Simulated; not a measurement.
# The cost of calculations on SnCl5

SnCl5 has 6 atoms, and is taken here with a charge of −1 and with spin multiplicity 1. A run at the CCSD(T)/def2-TZVPPD level (311 basis functions) took 16 s, on one NVIDIA H100 GPU and 2 threads of an AMD EPYC 7R13 (Zen 3). Every run below took under a minute.

Neighbour distances: Sn–Cl 2.36 to 2.41 Å. Single points, run with an electronic-structure code. Settings: core potential.

| Method | Basis | Energy (hartree) | Correlation energy (hartree) | HOMO–LUMO gap (eV) | Wall time | Hardware | Notes |
| --- | --- | --- | --- | --- | --- | --- | --- |
| BLYP-D4 | def2-TZVPPD (311 functions) | −2515.65437 | – | – | 7.0 s | 2 threads, AMD EPYC 7R13 (Zen 3) |  |
| PBE-D4 | def2-TZVPPD (311 functions) | −2514.77471 | – | – | 6.0 s | 2 threads, AMD EPYC 7R13 (Zen 3) |  |
| B97M-V | def2-TZVPPD (311 functions) | −2515.11774 | – | – | 18 s | 2 threads, AMD EPYC 7R13 (Zen 3) |  |
| r²SCAN-D4 | def2-TZVPPD (311 functions) | −2515.64308 | – | – | 14 s | 2 threads, AMD EPYC 7R13 (Zen 3) |  |
| B3LYP-D4 | def2-TZVPPD (311 functions) | −2515.86362 | – | – | 13 s | 2 threads, AMD EPYC 7R13 (Zen 3) |  |
| PBE0-D4 | def2-TZVPPD (311 functions) | −2514.96519 | – | 5.50 | 15 s | 2 threads, AMD EPYC 7R13 (Zen 3) |  |
| ωB97M-V | def2-TZVPPD (311 functions) | −2515.55442 | – | – | 26 s | 2 threads, AMD EPYC 7R13 (Zen 3) |  |
| B2PLYP | def2-TZVPPD (311 functions) | −2514.84912 | – | – | 20 s | 2 threads, AMD EPYC 7R13 (Zen 3) | 29 frozen orbitals |
| MP2 | def2-QZVPPD (483 functions) | −2512.88597 | −1.59361 | – | 11 s | 1 × NVIDIA H100 + 2 threads, AMD EPYC 7R13 (Zen 3) | 29 frozen orbitals |
| CCSD(T) | def2-TZVPPD (311 functions) | −2512.62859 | −1.40143 | – | 16 s | 1 × NVIDIA H100 + 2 threads, AMD EPYC 7R13 (Zen 3) | 29 frozen orbitals |

On like hardware and at like settings, r²SCAN-D4/def2-TZVPPD took about 2.2 times as long as PBE-D4/def2-TZVPPD, ωB97M-V/def2-TZVPPD about 4.2 times and B2PLYP/def2-TZVPPD about 3.2 times. No ratio to PBE-D4/def2-TZVPPD is drawn for MP2/def2-QZVPPD or CCSD(T)/def2-TZVPPD, since the runs differ in hardware or settings.

Neighbour distances at the start: Sn–Cl 2.43 to 2.47 Å. Geometry optimisation, run with an electronic-structure code. Settings: def2-TZVPD (286 functions); core potential. PBE0-D4 took 13 s on one NVIDIA H100 GPU and 2 threads of an AMD EPYC 7R13 (Zen 3). Result: energy −2514.96508 hartree.

The CCSD(T)/def2-TZVPPD run was launched with `dft run in.yaml --threads 2 --pin off --events-out ev --progress --plain --max-ram 32768MiB --backend cuda --devices 0, --max-vram 18GiB`.

Times are wall-clock times, each measured once on a host shared with other jobs, which makes it rough. Other jobs may have used the GPU too. The times of the program are those of a development build of December 2026. Unless noted, its times include a search for a lower state from other starts. Results belong to these settings; their convergence is not shown here.
